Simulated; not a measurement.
The cost of calculations on CH3AlInN

CH3AlInN has 7 atoms, and is taken here as neutral and with spin multiplicity 1. A run at the r²SCAN-D4/def2-SVP level (87 basis functions) needed 6.3 s, on 1 thread of an Intel Xeon at 2.5 GHz (Skylake/Cascade Lake). Every run below took under ten seconds.

Neighbour distances include: In–N 2.47 Å, In–C 2.34 Å, Al–N 1.78 Å, C–N 1.30 Å. Single points, run with an electronic-structure code. Hardware for each run: 1 thread of an Intel Xeon at 2.5 GHz (Skylake/Cascade Lake).

Method     Basis                    Energy (hartree)  HOMO–LUMO gap (eV)  Wall time  Notes
r²SCAN-D4  def2-SVP (87 functions)  −527.02748        1.80                6.3 s      no search from other starts; core potential
HF         STO-3G (49 functions)    −6014.69158       –                   4.2 s

No cost ratio is given, since the runs differ in settings. A busy host probably lengthened the run of HF/STO-3G.

The r²SCAN-D4/def2-SVP run was launched with:
    dft run input.yaml --threads 1 --pin off --max-ram 2610MiB --events-out events.jsonl --progress --plain --runs-dir runs

Times are wall-clock times, each measured once on a shared host, where other jobs can slow it. The program was a development build of December 2026, and later builds may differ in speed. Unless noted, its times include a search for a lower state from other starts. The results hold for the settings shown, and need not be converged.
